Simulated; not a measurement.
# What r²SCAN and CCSD(T) cost for C3H8O4S

C3H8O4S (SMILES CC(O)CS(=O)(=O)O) has 16 atoms, and is taken here as neutral and with spin multiplicity 1. A run at the CCSD(T)/def2-SVP level (156 basis functions) needed 66 s, on 4 threads of an Arm Neoverse V1. Every run below took under five minutes.

Neighbour distances include: S–O 1.46 to 1.64 Å, C–S 1.80 Å, C–O 1.41 Å, C–C 1.53 to 1.54 Å. Single points, computed with an electronic-structure code. Each one ran with 4 threads of an Arm Neoverse V1.
- PBE0 (def2-SVPD, 243 functions; also forces): 9.9 s; energy −817.17500 hartree, HOMO–LUMO gap 8.13 eV, dipole 3.51 D
- MP2 (def2-TZVPP, 371 functions; 12 frozen orbitals): 14 s; energy −817.07217 hartree, correlation energy −1.67106 hartree
- CCSD(T) (def2-SVP, 156 functions; 12 frozen orbitals): 66 s; energy −816.10423 hartree, correlation energy −1.40857 hartree

No ratio to PBE0/def2-SVPD is drawn for MP2/def2-TZVPP or CCSD(T)/def2-SVP, since the runs differ in settings.

Another geometry was used too. Neighbour distances include: S–O 1.43 to 1.62 Å, C–S 1.80 Å, C–O 1.40 Å, C–C 1.53 Å. Single point, run with an electronic-structure code. Settings: def2-SVP (156 functions); no search from other starts. r²SCAN-D4 took 2.5 s on 4 threads of an Arm Neoverse V1. Result: energy −817.47429 hartree.

The CCSD(T)/def2-SVP run was launched with `dft run input.yaml --threads 4 --pin off --max-ram 7830MiB --events-out events.jsonl --progress --plain --runs-dir runs`.

Times are wall-clock times, each measured once on a shared host, where other jobs can slow it. The times of the program are those of a development build of December 2026. Unless noted, its times include a search for a lower state from other starts. Results belong to these settings; their convergence is not shown here.
